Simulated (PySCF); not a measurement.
# How long does HSE06 take for C5H10O3?

C5H10O3 (SMILES CC(C)OCC(=O)O) has 18 atoms, and is taken here as neutral and with spin multiplicity 1. An NMR calculation at the HSE06/pcseg-1 level (162 basis functions) needed 39 s in PySCF, on 1 thread of an Arm Neoverse V1.

Neighbour distances: C–O 1.20 to 1.43 Å, C–C 1.52 to 1.53 Å, O–H 0.97 Å, C–H 1.09 to 1.10 Å. NMR calculations, run with PySCF 2.14.0 (with in-house routines). Settings: density fitting. Each run used 1 thread of an Arm Neoverse V1.

| Method | Basis | Mean C shielding (ppm) | Mean H shielding (ppm) | HOMO–LUMO gap (eV) | Wall time | Notes |
| --- | --- | --- | --- | --- | --- | --- |
| B97-2 | 6-31G (92 functions) | 130.3 | 30.46 | 6.94 | 10 s | also field gradients |
| HSE06 | pcseg-1 (162 functions) | 121.4 | 29.29 | 6.85 | 39 s |  |

No ratio is drawn from the two times, since the runs differ in settings.

Each time is the wall time of a single run on a shared host, where other jobs can slow it. Results belong to these settings; their convergence is not shown here.
